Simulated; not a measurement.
# The cost of calculations on C2H4NaSn

C2H4NaSn has 8 atoms, and is taken here as neutral and with spin multiplicity 2. A run at the r²SCAN-D4/def2-SVP level (89 basis functions) needed 4.5 s, on 2 threads of an Arm Neoverse V1.

Neighbour distances include: Na–Sn 2.94 Å, Sn–C 2.32 Å, Na–C 2.50 to 2.96 Å, C–C 1.28 Å. Single points, run with an electronic-structure code. Settings: unrestricted. Each run used 2 threads of an Arm Neoverse V1.

| Method | Basis | Energy (hartree) | Wall time | Notes |
| --- | --- | --- | --- | --- |
| r²SCAN-D4 | def2-SVP (89 functions) | −454.98771 | 4.5 s | no search from other starts; core potential |
| HF | STO-3G (50 functions) | −6200.12467 | 0.73 s |  |

No ratio is drawn from the two times, since the runs differ in settings. ⟨S²⟩ of the unrestricted determinant reaches 1.03, against 0.75 for a pure spin state.

The r²SCAN-D4/def2-SVP run was launched with `dft run input.yaml --threads 2 --pin off --max-ram 4350MiB --events-out events.jsonl --progress --plain --runs-dir runs`.

Times are wall-clock times, each measured once on a shared host, where other jobs can slow it. The times of the program are those of a development build of December 2026. Unless noted, its times include a search for a lower state from other starts. Results belong to these settings; their convergence is not shown here.
